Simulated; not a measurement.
# The cost of calculations on LiH2O

LiH2O has 4 atoms, and is taken here with a charge of +1 and with spin multiplicity 1. A run at the CCSD(T)/def2-QZVPPD level (167 basis functions) needed 6.5 s, on 2 threads of an Intel Xeon 6975P-C (Granite Rapids). Every run below took under ten seconds.

Neighbour distances: Li–O 1.83 Å, O–H 0.96 Å. Single points, run with an electronic-structure code. Each run used 2 threads of an Intel Xeon 6975P-C (Granite Rapids).

| Method | Basis | Energy (hartree) | Correlation energy (hartree) | HOMO–LUMO gap (eV) | Wall time | Notes |
| --- | --- | --- | --- | --- | --- | --- |
| PBE-D4 | def2-TZVPPD (96 functions) | −83.69509 | – | – | 0.30 s |  |
| revPBE-D4 | def2-TZVPPD (96 functions) | −83.77854 | – | – | 0.30 s |  |
| B97M-V | def2-TZVPPD (96 functions) | −83.80315 | – | – | 1.0 s |  |
| r²SCAN-D4 | def2-TZVPPD (96 functions) | −83.76012 | – | – | 0.50 s |  |
| HF | STO-3G (12 functions) | −82.22333 | – | – | 0.05 s |  |
| B3LYP-D4 | def2-TZVPPD (96 functions) | −83.81230 | – | – | 0.40 s |  |
| HSE06-D4 | def2-TZVPPD (96 functions) | −83.69738 | – | – | 0.40 s |  |
| PBE0-D4 | def2-TZVPPD (96 functions) | −83.70178 | – | 10.36 | 0.30 s |  |
| B2PLYP | def2-TZVPPD (96 functions) | −83.74925 | – | – | 0.55 s | 1 frozen orbital |
| CCSD(T) | def2-TZVPPD (96 functions) | −83.66444 | −0.30840 | – | 0.90 s | 1 frozen orbital |
| CCSD(T) | def2-QZVPPD (167 functions) | −83.68752 | −0.32750 | – | 6.5 s | 1 frozen orbital |

No ratio to PBE-D4/def2-TZVPPD is drawn for the higher levels, because of different settings or a very short run.

The CCSD(T)/def2-QZVPPD run was launched with `dft run in.yaml --threads 2 --pin off --events-out ev --progress --plain --max-ram 5222MiB`.

Times are wall-clock times, each measured once on a host shared with other jobs, which makes it rough. The program was a development build of December 2026, and later builds may differ in speed. Unless noted, its times include a search for a lower state from other starts. The results hold for the settings shown, and need not be converged.
